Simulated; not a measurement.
# B10N10: results and run times by method

The system is a slab of composition B10N10. A run at the HSE06 level (20 atoms, 8×6×1 k mesh) finished in 3.0 min, on 4 threads of an Arm Neoverse V1.

Cell: 20 atoms, edges of 2.554, 4.223 and 23.585 Å, angles of 90°. Single points, computed with an electronic-structure code. Settings: plane waves to 420 eV with PAW (an earlier set); no spin polarisation. Each run used 4 threads of an Arm Neoverse V1.
- PBE (16×10×1 mesh; also forces and fields on a grid): 47 s; gap 3.83 eV
- HSE06 (8×6×1 mesh): 3.0 min; gap 5.21 eV

No ratio is drawn from the two times, since the runs differ in settings.

Another structure of this composition, at the start: 20 atoms, edges of 2.542, 4.203 and 23.538 Å, angles of 90°. Relaxation of the atoms, run with an electronic-structure code. Further output: fields on a grid. Settings: plane waves to 500 eV with PAW (an earlier set); a 12×8×1 k mesh; no spin polarisation. r²SCAN+rVV10 took 2.4 min on 4 threads of an AMD EPYC 7R43 (Zen 3). Result: gap 4.35 eV.

The HSE06 run was launched with `dft run input.yaml --threads 4 --pin off --max-ram 12288MiB --backend cpu --events-out ev --progress --plain --runs-dir out`.

Times are wall-clock times, each measured once on a shared host, where other jobs can slow it. The times of the program are those of a development build of December 2026. Gaps lie between the cell's highest filled and lowest empty level on the k mesh. Results belong to these settings; their convergence is not shown here.
